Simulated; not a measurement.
# How long does r²SCAN take for Zr3As2?

The system is a crystal of composition Zr3As2. A relaxation of cell and atoms at the r²SCAN level (20 atoms, 4×10×4 k mesh) needed 11 min, on 4 threads of an Arm Neoverse V1.

Starting cell: 20 atoms, space group Pnma, edges of 10.588, 3.764 and 10.148 Å, angles of 90°, 20.22 Å³ per atom. Relaxations of cell and atoms, computed with an electronic-structure code. Settings: a 4×10×4 k mesh; no spin polarisation.
- PBE (plane waves to 420 eV with PAW): 4.8 min on 4 threads of an Arm Neoverse V2; relaxed volume 20.29 Å³/atom, no gap
- r²SCAN (plane waves to 500 eV with PAW): 11 min on 4 threads of an Arm Neoverse V1; relaxed volume 20.21 Å³/atom, no gap

No ratio is drawn from the two times, since the runs differ in hardware and settings.

The r²SCAN run was launched with `dft run input.yaml --threads 4 --pin off --max-ram 8192MiB --backend cpu --events-out ev --progress --plain --runs-dir out`.

Each time is the wall time of a single run on a shared host, where other jobs can slow it. The program was a development build of December 2026, and later builds may differ in speed. The results hold for the settings shown, and need not be converged.
